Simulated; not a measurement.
C5H10F at 2 levels of theory: results, times and hardware

C5H10F (SMILES C[CH+]CC(C)F) has 16 atoms, and is taken here with a charge of +1 and with spin multiplicity 1. A run at the r²SCAN-D4/def2-SVP level (134 basis functions) needed 2.5 s, on 2 threads of an Intel Xeon at 2.7 GHz.

Neighbour distances: C–F 1.36 Å, C–C 1.42 to 1.60 Å, C–H 1.09 to 1.11 Å. Single points, computed with an electronic-structure code. Hardware for each run: 2 threads of an Intel Xeon at 2.7 GHz.

Method     Basis                     Energy (hartree)  Wall time  Notes
r²SCAN-D4  def2-SVP (134 functions)  −295.68531        2.5 s      no search from other starts
HF         STO-3G (40 functions)     −290.63383        0.33 s

No ratio is drawn from the two times, since the runs differ in settings.

The r²SCAN-D4/def2-SVP run was launched with:
    dft run input.yaml --threads 2 --pin off --max-ram 4350MiB --events-out events.jsonl --progress --plain --runs-dir runs

Each time is the wall time of a single run on a shared host, where other jobs can slow it. The program was a development build of December 2026, and later builds may differ in speed. Unless noted, its times include a search for a lower state from other starts. The results hold for the settings shown, and need not be converged.
